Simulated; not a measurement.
# Ca15MgO16 at 2 levels of theory: results, times and hardware

The system is a periodic cell of composition Ca15MgO16. A run at the HSE06 level (64 atoms, 1×1×1 k mesh) took 11 s, on one NVIDIA GB200 GPU and 8 threads of an Arm Neoverse V2. Every run below took under a minute.

Cell: 64 atoms, space group Cmcm, edges of 9.477 Å, angles of 90°, 13.30 Å³ per atom. Single point with forces, populations and analysis of states, run with an electronic-structure code. Settings: plane waves to 420 eV with PAW; a 1×1×1 k mesh; no spin polarisation. HSE06 took 11 s on one NVIDIA GB200 GPU and 8 threads of an Arm Neoverse V2. Result: gap 5.38 eV, largest force 0.094 eV/Å.

Starting cell: 64 atoms, space group P1, edges of 9.469 Å, angles of 90°, 13.26 Å³ per atom. Relaxation of the atoms and part of the cell, run with an electronic-structure code. Further output: populations. Settings: plane waves to 420 eV with PAW; a 1×1×1 shifted k mesh; no spin polarisation; symmetry off. PBEsol took 5.5 s on one NVIDIA GB200 GPU and 8 threads of an Arm Neoverse V2. Result: relaxed volume 13.30 Å³/atom, gap 4.37 eV.

The HSE06 run was launched with `dft run in.yaml --threads 8 --pin off --max-ram 118750MiB --runs-dir r --events-out ev --progress --plain --backend cuda --devices 0, --max-vram 170GiB`.

Each time is the wall time of a single run on a host shared with other jobs, which makes it rough. Other jobs may have used the GPU too. The program was a development build of December 2026, and later builds may differ in speed. Gaps are read on the k mesh, which can miss the band edges. Results belong to these settings; their convergence is not shown here.
